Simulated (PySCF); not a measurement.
C3H10NP2 at 2 levels of theory: results, times and hardware

C3H10NP2 (SMILES CN(C)[P-]CP) has 16 atoms, and is taken here with a charge of −1 and with spin multiplicity 1. An NMR calculation at the PBE0/pcSseg-1 level (166 basis functions) finished in 28 s in PySCF, on 1 thread of an Arm Neoverse V2.

Neighbour distances include: P–N 1.71 Å, C–P 1.86 to 1.97 Å, C–N 1.40 to 1.50 Å, P–H 1.55 to 1.59 Å. TDDFT calculation with polarisability and fields on a grid, computed with PySCF 2.14.0 (with in-house routines). Settings: def2-SVPD (208 functions); density fitting. CAM-B3LYP (5 singlets and 2 triplets) took 40 s on 1 thread of an Arm Neoverse V2. Result: lowest singlet excitation 2.43 eV, HOMO–LUMO gap 4.89 eV.

The geometry is the same as above. NMR calculation with field gradients, a triplet excitation and fields on a grid, run with PySCF 2.14.0 (with in-house routines). Settings: pcSseg-1 (166 functions); density fitting. PBE0 took 28 s on 1 thread of an Arm Neoverse V2. Result: mean C shielding 111.7 ppm, mean H shielding 26.12 ppm, HOMO–LUMO gap 3.32 eV.

Each time is the wall time of a single run on a shared host, where other jobs can slow it. Results belong to these settings; their convergence is not shown here.
